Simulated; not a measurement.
# How long does HSE06 take for Ti2Al5?

Ti2Al5 has 7 atoms, and is taken here as neutral and with spin multiplicity 2. A run at the HSE06-D4/def2-TZVP level (275 basis functions) finished in 67 s, on 4 threads of an Arm Neoverse V2, building on an earlier run. Every run below took under five minutes.

Neighbour distances: Ti–Ti 2.86 Å, Ti–Al 2.58 to 2.66 Å, Al–Al 2.54 to 2.91 Å. Single points, run with an electronic-structure code. Settings: def2-TZVP (275 functions); unrestricted; no search from other starts; started from an earlier run. Each one ran with 4 threads of an Arm Neoverse V2.
- PBE-D4 (also forces): 29 s; energy −2909.99756 hartree, dipole 3.78 D
- r²SCAN-D4: 1.9 min; energy −2910.87030 hartree
- HSE06-D4: 67 s; energy −2910.02673 hartree
- PBE0-D4: 67 s; energy −2910.07034 hartree

No ratio to PBE-D4 is drawn for r²SCAN-D4, HSE06-D4 or PBE0-D4, since the runs differ in settings. ⟨S²⟩ of the unrestricted determinant reaches 2.49, against 0.75 for a pure spin state.

The HSE06-D4 run was launched with `dft run in.yaml --threads 4 --pin off --events-out ev --progress --plain --max-ram 4787MiB`.

Times are wall-clock times, each measured once on a host shared with other jobs, which makes it rough. The program was a development build of December 2026, and later builds may differ in speed. Results belong to these settings; their convergence is not shown here.
